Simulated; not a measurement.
# CH2BF2: results and run times by method

CH2BF2 (SMILES [BH2-]=C(F)F) has 6 atoms, and is taken here with a charge of −1 and with spin multiplicity 1. A run at the r²SCAN-D4/def2-SVPD level (102 basis functions) finished in 1.2 s, on 1 thread of an Intel Xeon 6975P-C (Granite Rapids). Every run below took under ten seconds.

Neighbour distances: C–F 1.41 Å, B–C 1.42 Å, B–H 1.20 Å. Single points, run with an electronic-structure code. Hardware for each run: 1 thread of an Intel Xeon 6975P-C (Granite Rapids).

| Method | Basis | Energy (hartree) | Wall time | Notes |
| --- | --- | --- | --- | --- |
| r²SCAN-D4 | def2-SVPD (102 functions) | −263.52614 | 1.2 s | no search from other starts |
| HF | STO-3G (22 functions) | −258.84913 | 0.08 s |  |

No ratio is drawn from the two times, since the runs differ in settings.

The r²SCAN-D4/def2-SVPD run was launched with `dft run input.yaml --threads 1 --pin off --max-ram 2610MiB --events-out events.jsonl --progress --plain --runs-dir runs`.

Times are wall-clock times, each measured once on a shared host, where other jobs can slow it. The program was a development build of December 2026, and later builds may differ in speed. Unless noted, its times include a search for a lower state from other starts. The results hold for the settings shown, and need not be converged.
